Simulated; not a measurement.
# Timings for C3H6AlCl: PBE, CCSD(T) and more

C3H6AlCl (SMILES CC(Cl)=[CH][AlH2]) has 11 atoms, and is taken here as neutral and with spin multiplicity 1. A run at the CCSD(T)/def2-TZVPP level (261 basis functions) finished in 2.2 min, on 4 threads of an Arm Neoverse V2.

Neighbour distances include: C–Cl 1.75 Å, Al–C 1.93 Å, C–C 1.33 to 1.49 Å, Al–H 1.59 Å. Single points, run with an electronic-structure code. Hardware for each run: 4 threads of an Arm Neoverse V2.

| Method | Basis | Energy (hartree) | Correlation energy (hartree) | HOMO–LUMO gap (eV) | Dipole (D) | Wall time | Notes |
| --- | --- | --- | --- | --- | --- | --- | --- |
| PBE-D4 | def2-TZVPP (261 functions) | −820.11211 | – | 3.80 | 0.92 | 2.8 s | also forces |
| r²SCAN-D4 | def2-TZVPP (261 functions) | −820.46424 | – | 4.24 | 1.00 | 5.5 s | also forces |
| PBE0-D4 | def2-TZVPP (261 functions) | −820.18712 | – | 5.66 | – | 3.1 s |  |
| ωB97M-V | def2-TZVPP (261 functions) | −820.49068 | – | 9.48 | 1.00 | 12 s | also forces |
| ωB97X-V | def2-TZVPP (261 functions) | −820.45114 | – | 9.81 | – | 8.5 s |  |
| B2PLYP | def2-TZVPP (261 functions) | −820.23542 | – | – | – | 5.5 s | 13 frozen orbitals |
| MP2 | def2-QZVPP (491 functions) | −819.39814 | −0.82374 | – | – | 23 s | 13 frozen orbitals |
| CCSD(T) | def2-TZVPP (261 functions) | −819.40484 | −0.85551 | – | – | 2.2 min | 13 frozen orbitals |

At the same numerical settings on the same kind of machine, r²SCAN-D4/def2-TZVPP took about 2.0 times as long as PBE-D4/def2-TZVPP, and ωB97M-V/def2-TZVPP about 4.4 times. No ratio to PBE-D4/def2-TZVPP is drawn for the other higher levels, since the runs differ in settings.

The CCSD(T)/def2-TZVPP run was launched with `dft run in.yaml --threads 4 --pin off --events-out ev --progress --plain --max-ram 10444MiB`.

Each time is the wall time of a single run on a shared host, where other jobs can slow it. The times of the program are those of a development build of December 2026. Unless noted, its times include a search for a lower state from other starts. The results hold for the settings shown, and need not be converged.
